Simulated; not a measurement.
# The cost of calculations on ZnB2H8

The system is a periodic cell of composition ZnB2H8. A run at the r²SCAN level (22 atoms, 6×6×6 k mesh) finished in 1.9 min, on 1 thread of an Arm Neoverse V1. Every run below took under five minutes.

Cell: 22 atoms, space group I4_122, edges of 7.724 Å, angles of 126.9°, 126.9° and 78.4°, 12.97 Å³ per atom. Single points with forces and stress, computed with an electronic-structure code. Settings: no spin polarisation.

| Method | Basis | k mesh | Gap (eV) | Pressure (GPa) | Largest force (eV/Å) | Wall time | Hardware | Notes |
| --- | --- | --- | --- | --- | --- | --- | --- | --- |
| PBE | PAW, 420 eV | 4×4×4 | 4.68 | 1.4 | 0.175 | 16 s | 1 thread, Intel Xeon at 2.7 GHz |  |
| r²SCAN | PAW, 500 eV | 6×6×6 | 5.30 | 0.4 | 0.027 | 1.9 min | 1 thread, Arm Neoverse V1 | also populations and field gradients |

No cost ratio is given, since the runs differ in hardware and settings.

The r²SCAN run was launched with `dft run input.yaml --threads 1 --pin off --max-ram 2560MiB --backend cpu --events-out ev --progress --plain --runs-dir out`.

Each time is the wall time of a single run on a host shared with other jobs, which makes it rough. The times of the program are those of a development build of December 2026. Gaps are read on the k mesh, which can miss the band edges. The results hold for the settings shown, and need not be converged.
